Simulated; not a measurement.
# How long does CCSD(T) take for CH2FGaS?

CH2FGaS has 6 atoms, and is taken here as neutral and with spin multiplicity 1. A run at the CCSD(T)/def2-TZVPP level (180 basis functions) finished in 75 s, on 2 threads of an Arm Neoverse V1.

Neighbour distances: Ga–F 1.82 Å, C–S 1.60 Å, C–H 1.09 Å. No bond of normal length joins GaF and CH2S, which come within 2.06 Å. Single points, computed with an electronic-structure code. Each one ran with 2 threads of an Arm Neoverse V1.

| Method | Basis | Energy (hartree) | Correlation energy (hartree) | HOMO–LUMO gap (eV) | Dipole (D) | Wall time | Notes |
| --- | --- | --- | --- | --- | --- | --- | --- |
| LDA | def2-TZVPP (180 functions) | −2456.89836 | – | 1.66 | – | 1.3 s |  |
| BLYP-D4 | def2-TZVPP (180 functions) | −2462.37056 | – | 1.76 | – | 2.2 s |  |
| B97M-V | def2-TZVPP (180 functions) | −2461.78749 | – | 2.04 | – | 11 s |  |
| r²SCAN-D4 | def2-TZVPP (180 functions) | −2462.19119 | – | 2.01 | 1.77 | 6.0 s | also forces |
| HSE06-D4 | def2-TZVPP (180 functions) | −2461.74739 | – | 2.91 | – | 3.8 s |  |
| PBE0-D4 | def2-TZVPP (180 functions) | −2461.76169 | – | 3.69 | – | 3.5 s |  |
| ωB97X-V | def2-TZVPP (180 functions) | −2462.00654 | – | 8.14 | – | 9.5 s |  |
| B2PLYP | def2-TZVPP (180 functions) | −2461.72218 | – | – | – | 6.5 s | 16 frozen orbitals |
| MP2 | def2-QZVPP (333 functions) | −2460.49862 | −1.09343 | – | – | 28 s | 16 frozen orbitals |
| RPA@PBE | def2-TZVPP (180 functions) | −2460.53460 | −1.25431 | – | – | 8.0 s | 16 frozen orbitals |
| CCSD(T) | def2-TZVPP (180 functions) | −2460.19841 | −0.85105 | – | – | 75 s | 16 frozen orbitals |

With matching settings and hardware, B2PLYP/def2-TZVPP took about 5.0 times as long as LDA/def2-TZVPP, RPA@PBE/def2-TZVPP about 6.2 times and CCSD(T)/def2-TZVPP about 58 times. No ratio to LDA/def2-TZVPP is drawn for r²SCAN-D4/def2-TZVPP or MP2/def2-QZVPP, since the runs differ in settings.

The CCSD(T)/def2-TZVPP run was launched with `dft run in.yaml --threads 2 --pin off --events-out ev --progress --plain --max-ram 4352MiB`.

Each time is the wall time of a single run on a shared host, where other jobs can slow it. The times of the program are those of a development build of December 2026. Unless noted, its times include a search for a lower state from other starts. Results belong to these settings; their convergence is not shown here.
